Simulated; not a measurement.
# Timings for CH7NSSi: PBE, CCSD(T) and more

CH7NSSi has 11 atoms, and is taken here as neutral and with spin multiplicity 1. A run at the CCSD(T)/def2-TZVPP level (244 basis functions) finished in 68 s, on 4 threads of an Arm Neoverse V2. Every run below took under five minutes.

Neighbour distances include: Si–N 1.60 Å, Si–C 1.85 Å, S–H 1.34 Å, Si–H 1.50 Å. No bond of normal length joins CH5NSi and H2S, which come within 2.77 Å. The geometry need not be a minimum. Single points, run with an electronic-structure code. Each run used 4 threads of an Arm Neoverse V2.

| Method | Basis | Energy (hartree) | Correlation energy (hartree) | HOMO–LUMO gap (eV) | Wall time | Notes |
| --- | --- | --- | --- | --- | --- | --- |
| BLYP-D4 | def2-TZVPP (244 functions) | −784.76776 | – | – | 1.4 s |  |
| PBE-D4 | def2-TZVPP (244 functions) | −784.35740 | – | – | 1.4 s |  |
| B97M-V | def2-TZVPP (244 functions) | −784.61343 | – | – | 6.5 s |  |
| r²SCAN-D4 | def2-TZVPP (244 functions) | −784.68878 | – | – | 2.7 s |  |
| HF | STO-3G (35 functions) | −773.88483 | – | – | 0.10 s |  |
| B3LYP-D4 | def2-TZVPP (244 functions) | −784.85828 | – | – | 1.9 s |  |
| PBE0-D4 | def2-TZVPP (244 functions) | −784.42459 | – | 6.17 | 2.1 s |  |
| ωB97M-V | def2-TZVPP (244 functions) | −784.69935 | – | – | 6.0 s |  |
| PBE-QIDH | def2-TZVPP (244 functions) | −784.23303 | – | – | 3.6 s | 12 frozen orbitals |
| MP2 | def2-QZVPP (464 functions) | −783.67588 | −0.76200 | – | 13 s | 12 frozen orbitals |
| RPA@PBE | def2-TZVPP (244 functions) | −784.04834 | −1.21340 | – | 4.1 s | 12 frozen orbitals |
| CCSD(T) | def2-TZVPP (244 functions) | −783.68039 | −0.79225 | – | 68 s | 12 frozen orbitals |

On like hardware and at like settings, PBE-QIDH/def2-TZVPP took about 2.5 times as long as PBE-D4/def2-TZVPP, RPA@PBE/def2-TZVPP about 2.8 times and CCSD(T)/def2-TZVPP about 47 times. No ratio to PBE-D4/def2-TZVPP is drawn for MP2/def2-QZVPP, since the runs differ in settings.

The CCSD(T)/def2-TZVPP run was launched with `dft run in.yaml --threads 4 --pin off --events-out ev --progress --plain --max-ram 9574MiB`.

Each time is the wall time of a single run on a shared host, where other jobs can slow it. The times of the program are those of a development build of December 2026. Unless noted, its times include a search for a lower state from other starts. The results hold for the settings shown, and need not be converged.
